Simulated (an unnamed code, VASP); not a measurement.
# The cost of calculations on Na2BeH4

The system is a crystal of composition Na2BeH4. A run at the r²SCAN level (14 atoms, 6×6×4 k mesh) needed 16 min in VASP, with 1 MPI rank on an Intel Xeon Platinum 8488C (Sapphire Rapids).

Starting cell: 14 atoms, space group P2_1/m, edges of 5.006, 4.940 and 6.686 Å, angles of 90°, 100.8° and 90°, 11.60 Å³ per atom. Relaxation of the atoms, computed with the unnamed code. Further output: populations and field gradients. Settings: plane waves to 420 eV with PAW; a 6×6×4 k mesh; no spin polarisation; PBE. Result: gap 4.62 eV.

Cell: 14 atoms, space group P2_1/m, edges of 5.006, 4.940 and 6.686 Å, angles of 90°, 100.8° and 90°, 11.60 Å³ per atom. Single point with forces, stress and field gradients, run with VASP 6.6.1. Settings: plane waves to 580 eV with PAW (Be, H, Na_pv); a 6×6×4 k mesh; no spin polarisation. r²SCAN took 16 min with 1 MPI rank on an Intel Xeon Platinum 8488C (Sapphire Rapids). Result: gap 5.02 eV, pressure −0.1 GPa, largest force 0.039 eV/Å.

The time of r²SCAN includes a first step with PBE, which took 4.4 min.

Each step of the r²SCAN run was launched with `mpirun -np 1 vasp_std > vasp.out`.

Each time is the wall time of a single run on a shared host, where other jobs can slow it. Gaps are read on the k mesh, which can miss the band edges. The results hold for the settings shown, and need not be converged.
